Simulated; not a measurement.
# What PBEsol and HSE06 cost for Ga32Sb33

The system is a supercell of composition Ga32Sb33 with a charge of +1 per cell. A run at the HSE06 level (65 atoms, 1×1×1 shifted k mesh) needed 1.9 min, on one NVIDIA H100 GPU and 4 threads of an AMD EPYC 7R13 (Zen 3). Every run below took under five minutes.

Cell: 65 atoms, edges of 12.227 Å, angles of 90°, 28.12 Å³ per atom. Single point with forces, populations and analysis of states, run with an electronic-structure code. Settings: plane waves to 420 eV with PAW; a 1×1×1 shifted k mesh; no spin polarisation; symmetry off. HSE06 took 1.9 min on one NVIDIA H100 GPU and 4 threads of an AMD EPYC 7R13 (Zen 3). Result: largest force 0.174 eV/Å.

At one k point in this cell, the results of HSE06 may be off.

Starting cell: 65 atoms, edges of 12.227 Å, angles of 90°, 28.12 Å³ per atom. Its atoms' positions may differ from those above. Relaxation of the atoms, computed with an electronic-structure code. Further output: populations. Settings: plane waves to 420 eV with PAW; a 1×1×1 shifted k mesh; no spin polarisation; symmetry off. PBEsol took 16 s on one NVIDIA H100 GPU and 4 threads of an AMD EPYC 7R13 (Zen 3). Result: gap 0.46 eV.

The HSE06 run was launched with `dft run in.yaml --threads 4 --pin off --max-ram 42750MiB --runs-dir r --events-out ev --progress --plain --backend cuda --devices 0, --max-vram 37GiB`.

Each time is the wall time of a single run on a host shared with other jobs, which makes it rough. Other jobs may have used the GPU too. The times of the program are those of a development build of December 2026. Gaps lie between the cell's highest filled and lowest empty level on the k mesh. Results belong to these settings; their convergence is not shown here.
